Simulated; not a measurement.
# CHCuSi at 2 levels of theory: results, times and hardware

CHCuSi (SMILES [Si]=[CH][Cu]) has 4 atoms, and is taken here as neutral and with spin multiplicity 1. A run at the r²SCAN-D4/def2-SVP level (68 basis functions) finished in 1.7 s, on 1 thread of an Arm Neoverse V2.

Neighbour distances: Cu–C 1.92 Å, Si–C 1.75 Å, C–H 1.09 Å. Single points, computed with an electronic-structure code. Each run used 1 thread of an Arm Neoverse V2.
- r²SCAN-D4 (def2-SVP, 68 functions; no search from other starts): 1.7 s; energy −1968.19317 hartree
- HF (STO-3G, 33 functions): 1.3 s; energy −1943.80212 hartree

No ratio is drawn from the two times, since the runs differ in settings.

The r²SCAN-D4/def2-SVP run was launched with `dft run input.yaml --threads 1 --pin off --max-ram 2610MiB --events-out events.jsonl --progress --plain --runs-dir runs`.

Times are wall-clock times, each measured once on a host shared with other jobs, which makes it rough. The program was a development build of December 2026, and later builds may differ in speed. Unless noted, its times include a search for a lower state from other starts. The results hold for the settings shown, and need not be converged.
